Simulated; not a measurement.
# What PBE and r²SCAN cost for LaTl3

The system is a crystal of composition LaTl3. A run at the r²SCAN level (8 atoms, 6×6×6 k mesh) took 1.8 min, on 1 thread of an Arm Neoverse N1.

Cell: 8 atoms, space group P6_3/mmc, edges of 7.085, 7.085 and 5.408 Å, angles of 90°, 90° and 120°, 29.38 Å³ per atom. Single points with forces and stress, computed with an electronic-structure code. Settings: a 6×6×6 k mesh; no spin polarisation. Hardware for each run: 1 thread of an Arm Neoverse N1.
- PBE (plane waves to 420 eV with PAW; also bands on a path, DOS, Bader charges, populations and fields on a grid): 4.2 min; no gap, pressure 0.0 GPa, largest force 0.003 eV/Å
- r²SCAN (plane waves to 500 eV with PAW): 1.8 min; no gap, pressure −1.3 GPa, largest force 0.066 eV/Å

No ratio is drawn from the two times, since the runs differ in settings.

The r²SCAN run was launched with `dft run input.yaml --threads 1 --pin off --max-ram 2560MiB --backend cpu --events-out ev --progress --plain --runs-dir out`.

Each time is the wall time of a single run on a shared host, where other jobs can slow it. The program was a development build of December 2026, and later builds may differ in speed. Results belong to these settings; their convergence is not shown here.
